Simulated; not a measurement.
# The cost of calculations on GeSiH3F3

GeSiH3F3 has 8 atoms, and is taken here with a charge of +1 and with spin multiplicity 2. A run at the CCSD(T)/def2-SVP level (107 basis functions) took 3.2 min, on 1 thread of an Intel Xeon 6975P-C (Granite Rapids). Every run below took under five minutes.

Neighbour distances: Ge–Si 2.36 Å, Si–F 1.58 Å, Ge–H 1.53 Å. Single points, run with an electronic-structure code. Settings: unrestricted. Each run used 1 thread of an Intel Xeon 6975P-C (Granite Rapids).

| Method | Basis | Energy (hartree) | Correlation energy (hartree) | Wall time | Notes |
| --- | --- | --- | --- | --- | --- |
| PBE | def2-SVP (107 functions) | −2666.25689 | – | 15 s |  |
| revPBE | def2-SVP (107 functions) | −2666.68078 | – | 13 s |  |
| HF | def2-SVP (107 functions) | −2663.53585 | – | 19 s |  |
| B3LYP | 6-31G* (105 functions) | −2667.36007 | – | 20 s |  |
| MP2 | def2-SVP (107 functions) | −2664.40710 | −0.87124 | 16 s | 17 frozen orbitals |
| CCSD(T) | def2-SVP (107 functions) | −2664.44352 | −0.90767 | 3.2 min | 17 frozen orbitals |

No ratio to PBE/def2-SVP is drawn for B3LYP/6-31G*, MP2/def2-SVP or CCSD(T)/def2-SVP, because of different settings or searches for a lower state. MP2/def2-SVP gives 96 % of the correlation energy of CCSD(T)/def2-SVP.

The CCSD(T)/def2-SVP run was launched with `dft run molecule.yaml --threads 1 --pin off --max-ram 2610MiB --events-out events.jsonl --progress --plain --runs-dir runs`.

Each time is the wall time of a single run on a host shared with other jobs, which makes it rough. The program was a development build of December 2026, and later builds may differ in speed. Unless noted, its times include a search for a lower state from other starts. The results hold for the settings shown, and need not be converged.
